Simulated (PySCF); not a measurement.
The cost of calculations on C6H14Si

C6H14Si (SMILES C=C(C)CC(C)[SiH3]) has 21 atoms, and is taken here as neutral and with spin multiplicity 1. An NMR calculation at the PBE0/pcSseg-1 level (196 basis functions) finished in 72 s in PySCF, on 1 thread of an AMD EPYC. Every run below took under five minutes.

Neighbour distances: Si–C 1.91 Å, C–C 1.32 to 1.54 Å, Si–H 1.46 Å, C–H 1.08 to 1.10 Å. NMR calculations, run with PySCF 2.14.0 (with in-house routines). Settings: pcSseg-1 (196 functions); density fitting.

Method  Mean C shielding (ppm)  Mean H shielding (ppm)  HOMO–LUMO gap (eV)  Wall time  Hardware                                              Notes
BP86    119.0                   29.10                   5.46                47 s       1 thread, Intel Xeon Platinum 8581C (Emerald Rapids)  continuum solvent, dimethylsulfoxide
PBE0    124.3                   29.20                   7.54                72 s       1 thread, AMD EPYC

No cost ratio is given, since the runs differ in hardware and settings.

Each time is the wall time of a single run on a host shared with other jobs, which makes it rough. Results belong to these settings; their convergence is not shown here.
